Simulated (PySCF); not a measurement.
# Timings for CH3AlCaCl2: PBE, HSE06 and more

CH3AlCaCl2 has 8 atoms, and is taken here with a charge of +2 and with spin multiplicity 1. A run at the HSE06/def2-TZVP level (196 basis functions) took 26 s in PySCF, on 1 thread of an Arm Neoverse N1. Every run below took under a minute.

Neighbour distances include: Ca–Cl 2.66 to 2.67 Å, Ca–Al 3.60 Å, Al–Cl 2.21 Å, Al–C 1.90 Å. Single points, computed with PySCF 2.14.0 (with in-house routines). Settings: def2-TZVP (196 functions); density fitting. Each one ran with 1 thread of an Arm Neoverse N1.
- PBE-D3(BJ): 24 s; energy −1879.18064 hartree, HOMO–LUMO gap 4.23 eV
- r²SCAN-D3(BJ): 36 s; energy −1879.82835 hartree, HOMO–LUMO gap 4.96 eV
- HSE06: 26 s; energy −1879.40082 hartree, HOMO–LUMO gap 5.56 eV
- PBE0-D3(BJ): 11 s; energy −1879.33361 hartree, HOMO–LUMO gap 6.32 eV

At the same numerical settings on the same kind of machine, PBE0-D3(BJ) took about 0.47 times as long as PBE-D3(BJ). A ratio under one can come from fewer iterations or a quieter host. No ratio to PBE-D3(BJ) is drawn for r²SCAN-D3(BJ), since the runs differ in settings.

Each time is the wall time of a single run on a host shared with other jobs, which makes it rough. The results hold for the settings shown, and need not be converged.
